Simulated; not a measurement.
How long does r²SCAN take for GaBSiHO?

GaBSiHO has 5 atoms, and is taken here with a charge of +1 and with spin multiplicity 1. A run at the r²SCAN-D4/def2-SVP level (83 basis functions) needed 5.7 s, on 1 thread of an AMD EPYC (Zen 3). Every run below took under a minute.

Neighbour distances: Si–O 1.73 Å, B–O 1.22 Å, Si–H 1.48 Å. No bond of normal length joins BSiHO and Ga, which come within 2.78 Å. Single points, computed with an electronic-structure code. Hardware for each run: 1 thread of an AMD EPYC (Zen 3).

Method     Basis                    Energy (hartree)  HOMO–LUMO gap (eV)  Wall time  Notes
r²SCAN-D4  def2-SVP (83 functions)  −2314.23445       2.51                5.7 s      no search from other starts
HF         STO-3G (38 functions)    −2285.06721       –                   9.9 s

No ratio is drawn from the two times, since the runs differ in settings.

The r²SCAN-D4/def2-SVP run was launched with:
    dft run input.yaml --threads 1 --pin off --max-ram 2610MiB --events-out events.jsonl --progress --plain --runs-dir runs

Each time is the wall time of a single run on a host shared with other jobs, which makes it rough. The times of the program are those of a development build of December 2026. Unless noted, its times include a search for a lower state from other starts. Results belong to these settings; their convergence is not shown here.
